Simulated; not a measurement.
# CHB2: results and run times by method

CHB2 has 4 atoms, and is taken here with a charge of +1 and with spin multiplicity 1. A run at the CCSD(T)/def2-TZVPP level (107 basis functions) took 1.4 s, on 2 threads of an Arm Neoverse V1. Every run below took under ten seconds.

Neighbour distances: B–C 1.45 Å, B–B 1.50 Å, C–H 1.09 Å. Single points, computed with an electronic-structure code. Settings: def2-TZVPP (107 functions). Hardware for each run: 2 threads of an Arm Neoverse V1.

| Method | Energy (hartree) | Correlation energy (hartree) | HOMO–LUMO gap (eV) | Wall time | Notes |
| --- | --- | --- | --- | --- | --- |
| PBE-D4 | −87.76782 | – | – | 0.65 s |  |
| r²SCAN-D4 | −87.83554 | – | – | 1.2 s |  |
| B3LYP-D4 | −87.90269 | – | – | 0.75 s |  |
| PBE0-D4 | −87.77152 | – | 5.05 | 0.70 s |  |
| ωB97M-V | −87.86185 | – | – | 2.2 s |  |
| CCSD(T) | −87.67394 | −0.35185 | – | 1.4 s | 3 frozen orbitals |

With matching settings and hardware, ωB97M-V took about 1.8 times as long as r²SCAN-D4, and CCSD(T) about 1.2 times. No ratio to r²SCAN-D4 is drawn for B3LYP-D4 or PBE0-D4, because of a very short run.

The CCSD(T) run was launched with `dft run in.yaml --threads 2 --pin off --events-out ev --progress --plain --max-ram 4352MiB`.

Times are wall-clock times, each measured once on a host shared with other jobs, which makes it rough. The program was a development build of December 2026, and later builds may differ in speed. Unless noted, its times include a search for a lower state from other starts. Results belong to these settings; their convergence is not shown here.
